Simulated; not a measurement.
# Timings for C4H6Br2CuN2: PBE, B2PLYP and more

C4H6Br2CuN2 has 15 atoms, and is taken here with a charge of +1 and with spin multiplicity 3, which need not be its ground state. A run at the B2PLYP/def2-TZVP level (363 basis functions) needed 80 s, on 4 threads of an Arm Neoverse V2, building on an earlier run. Every run below took under five minutes.

Neighbour distances include: Cu–Br 2.35 Å, Cu–N 2.03 to 2.04 Å, C–N 1.17 Å, C–C 1.45 Å. Single points, run with an electronic-structure code. Settings: def2-TZVP (363 functions); unrestricted; no search from other starts. Hardware for each run: 4 threads of an Arm Neoverse V2.

| Method | Energy (hartree) | Wall time | Notes |
| --- | --- | --- | --- |
| PBE-D4 | −7052.93874 | 32 s | started from an earlier run |
| PBE0-D4 | −7053.10699 | 69 s |  |
| B2PLYP | −7052.95380 | 80 s | 33 frozen orbitals; started from an earlier run |

No ratio to PBE-D4 is drawn for PBE0-D4 or B2PLYP, because of different settings or a start from an earlier run.

The B2PLYP run was launched with `dft run in.yaml --threads 4 --pin off --events-out ev --progress --plain --max-ram 6963MiB`.

Each time is the wall time of a single run on a shared host, where other jobs can slow it. The times of the program are those of a development build of December 2026. The results hold for the settings shown, and need not be converged.
